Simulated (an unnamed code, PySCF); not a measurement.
# CH8GeOSi2 at 3 levels of theory: results, times and hardware

CH8GeOSi2 (SMILES [SiH3][SiH]1C[O][GeH2]1) has 13 atoms, and is taken here as neutral and with spin multiplicity 1.

Neighbour distances include: Ge–Si 2.39 Å, Ge–O 1.84 Å, Si–Si 2.32 Å, Si–C 1.92 Å. Single points, run with the unnamed code. Hardware for each run: 4 threads of an Arm Neoverse V1.

| Method | Basis | Energy (hartree) | Wall time | Notes |
| --- | --- | --- | --- | --- |
| r²SCAN-D4 | def2-SVP (136 functions) | −2773.44795 | 2.1 s | no search from other starts |
| HF | STO-3G (54 functions) | −2738.88772 | 0.29 s |  |

No ratio is drawn from the two times, since the runs differ in settings.

Neighbour distances include: Ge–Si 2.39 Å, Ge–O 1.84 Å, Si–Si 2.32 Å, Si–C 1.92 Å. NMR calculation with field gradients, run with PySCF 2.14.0 (with in-house routines). Settings: pcSseg-1 (163 functions); density fitting; PBE0. Result: mean C shielding 120.9 ppm, mean H shielding 26.78 ppm, HOMO–LUMO gap 6.03 eV.

The r²SCAN-D4/def2-SVP run was launched with `dft run input.yaml --threads 4 --pin off --max-ram 7830MiB --events-out events.jsonl --progress --plain --runs-dir runs`.

Each time is the wall time of a single run on a shared host, where other jobs can slow it. The unnamed code was a development build of December 2026, and later builds may differ in speed. Unless noted, its times include a search for a lower state from other starts. The results hold for the settings shown, and need not be converged.
